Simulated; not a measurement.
# Tl3I2: results and run times by method

Tl3I2 has 5 atoms, and is taken here as neutral and with spin multiplicity 2. A run at the CCSD(T)/def2-SVP level (130 basis functions) finished in 90 s, on 4 threads of an Intel Xeon Platinum 8488C (Sapphire Rapids), building on an earlier run. Every run below took under five minutes.

Neighbour distances: Tl–Tl 3.39 Å, Tl–I 3.24 to 3.33 Å. Single points, computed with an electronic-structure code. Settings: unrestricted; no search from other starts; core potential; started from an earlier run. Each one ran with 4 threads of an Intel Xeon Platinum 8488C (Sapphire Rapids).

| Method | Basis | Energy (hartree) | Correlation energy (hartree) | Dipole (D) | Wall time | Notes |
| --- | --- | --- | --- | --- | --- | --- |
| PBE-D4 | def2-TZVP (250 functions) | −1113.30184 | – | 1.54 | 5.0 s | also forces |
| r²SCAN-D4 | def2-TZVP (250 functions) | −1113.68005 | – | – | 10 s |  |
| B3LYP-D4 | def2-TZVP (250 functions) | −1113.60091 | – | – | 16 s |  |
| PBE0-D4 | def2-TZVP (250 functions) | −1113.23516 | – | – | 14 s |  |
| r²SCANh-D4 | def2-TZVP (250 functions) | −1113.58685 | – | – | 17 s |  |
| B2PLYP | def2-TZVP (250 functions) | −1112.19259 | – | – | 16 s | 20 frozen orbitals |
| MP2 | def2-TZVP (250 functions) | −1110.20075 | −2.11916 | – | 14 s | 20 frozen orbitals |
| CCSD(T) | def2-SVP (130 functions) | −1108.56955 | −0.51130 | – | 90 s | 20 frozen orbitals |

No ratio to PBE-D4/def2-TZVP is drawn for the higher levels, since the runs differ in settings.

The CCSD(T)/def2-SVP run was launched with `dft run in.yaml --threads 4 --pin off --events-out ev --progress --plain --max-ram 4787MiB`.

Times are wall-clock times, each measured once on a host shared with other jobs, which makes it rough. The times of the program are those of a development build of December 2026. Results belong to these settings; their convergence is not shown here.
